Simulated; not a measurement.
# SnH4Cl at 2 levels of theory: results, times and hardware

SnH4Cl has 6 atoms, and is taken here as neutral and with spin multiplicity 2. A geometry optimisation at the PBE0-D4/def2-SVP level (64 basis functions) took 11 s, on 2 threads of an Intel Xeon Platinum 8488C (Sapphire Rapids). Every run below took under a minute.

Neighbour distances at the start: Sn–H 1.72 Å, Cl–H 1.33 Å. No bond of normal length joins SnH3 and HCl, which come within 2.94 Å. Geometry optimisation, computed with an electronic-structure code. Settings: def2-SVP (64 functions); unrestricted; core potential. PBE0-D4 took 11 s on 2 threads of an Intel Xeon Platinum 8488C (Sapphire Rapids). Result: energy −676.53873 hartree, dipole 1.98 D.

Neighbour distances at the start: Sn–H 1.73 Å, Cl–H 1.34 Å. No bond of normal length joins SnH3 and HCl, which come within 2.94 Å. Geometry optimisation, run with an electronic-structure code. Settings: def2-SVP (64 functions); unrestricted; core potential. PBE took 10 s on 1 thread of an Arm Neoverse V2. Result: energy −676.48125 hartree, dipole 2.02 D.

The PBE0-D4 run was launched with `dft run input.yaml --threads 2 --pin off --max-ram 3072MiB --backend cpu --events-out ev --progress --plain --runs-dir out`.

Times are wall-clock times, each measured once on a shared host, where other jobs can slow it. The program was a development build of December 2026, and later builds may differ in speed. Unless noted, its times include a search for a lower state from other starts. The results hold for the settings shown, and need not be converged.
